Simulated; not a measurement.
# Ge2Si at 11 levels of theory: results, times and hardware

Ge2Si has 3 atoms, and is taken here with a charge of −1 and with spin multiplicity 2. A run at the CCSD(T)/def2-TZVPPD level (156 basis functions) finished in 40 s, on 4 threads of an Arm Neoverse V1, building on an earlier run.

Neighbour distances: Ge–Ge 2.58 Å, Ge–Si 2.31 Å. Single points, run with an electronic-structure code. Settings: unrestricted; no search from other starts. Hardware for each run: 4 threads of an Arm Neoverse V1.

| Method | Basis | Energy (hartree) | Correlation energy (hartree) | Wall time | Notes |
| --- | --- | --- | --- | --- | --- |
| PBE-D4 | def2-TZVPD (151 functions) | −4442.77902 | – | 2.8 s | started from an earlier run |
| revPBE-D4 | def2-TZVPD (151 functions) | −4443.17661 | – | 2.9 s | started from an earlier run |
| r²SCAN-D4 | def2-TZVPD (151 functions) | −4443.49434 | – | 8.5 s | started from an earlier run |
| HF | 6-31G (67 functions) | −4438.93139 | – | 1.1 s |  |
| B3LYP-D4 | 6-31G (67 functions) | −4442.89767 | – | 1.7 s |  |
| LC-ωPBE | def2-TZVPD (151 functions) | −4442.84793 | – | 9.0 s | started from an earlier run |
| PBE0-D4 | def2-TZVPD (151 functions) | −4442.89807 | – | 5.5 s | started from an earlier run |
| B2PLYP | def2-TZVPD (151 functions) | −4442.68109 | – | 7.5 s | 23 frozen orbitals; started from an earlier run |
| MP2 | def2-TZVPD (151 functions) | −4440.24919 | −0.58066 | 4.2 s | 23 frozen orbitals; started from an earlier run |
| RPA@PBE | def2-TZVPD (151 functions) | −4440.50218 | −0.89211 | 3.9 s | 23 frozen orbitals; started from an earlier run |
| CCSD(T) | def2-TZVPPD (156 functions) | −4440.28747 | −0.61890 | 40 s | 23 frozen orbitals; started from an earlier run |

At the same numerical settings on the same kind of machine, B3LYP-D4/6-31G took about 1.6 times as long as HF/6-31G. No ratio to HF/6-31G is drawn for the other higher levels, since the runs differ in settings. The highest filled level lies above zero in at least one run, where the extra charge is then held only by the finite basis.

The CCSD(T)/def2-TZVPPD run was launched with `dft run in.yaml --threads 4 --pin off --events-out ev --progress --plain --max-ram 3916MiB`.

Each time is the wall time of a single run on a host shared with other jobs, which makes it rough. The times of the program are those of a development build of December 2026. The results hold for the settings shown, and need not be converged.
